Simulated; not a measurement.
# GeH3S2: results and run times by method

GeH3S2 has 6 atoms, and is taken here with a charge of +1 and with spin multiplicity 1. A run at the CCSD(T)/def2-TZVPP level (174 basis functions) needed 58 s, on 2 threads of an Arm Neoverse V1. Every run below took under a minute.

Neighbour distances: Ge–S 2.19 to 2.56 Å, S–H 1.35 Å. Single points, computed with an electronic-structure code. Settings: def2-TZVPP (174 functions). Each run used 2 threads of an Arm Neoverse V1.
- PBE-D4: 2.2 s; energy −2874.33022 hartree
- r²SCAN-D4: 6.0 s; energy −2874.91142 hartree
- B3LYP-D4: 4.0 s; energy −2875.07241 hartree
- PBE0-D4: 3.9 s; energy −2874.44019 hartree, HOMO–LUMO gap 5.11 eV
- ωB97M-V: 13 s; energy −2874.81145 hartree
- CCSD(T) (19 frozen orbitals): 58 s; energy −2872.62627 hartree, correlation energy −0.64799 hartree

With matching settings and hardware, r²SCAN-D4 took about 2.8 times as long as PBE-D4, ωB97M-V about 6.0 times and CCSD(T) about 27 times.

The CCSD(T) run was launched with `dft run in.yaml --threads 2 --pin off --events-out ev --progress --plain --max-ram 4352MiB`.

Each time is the wall time of a single run on a host shared with other jobs, which makes it rough. The program was a development build of December 2026, and later builds may differ in speed. Unless noted, its times include a search for a lower state from other starts. The results hold for the settings shown, and need not be converged.
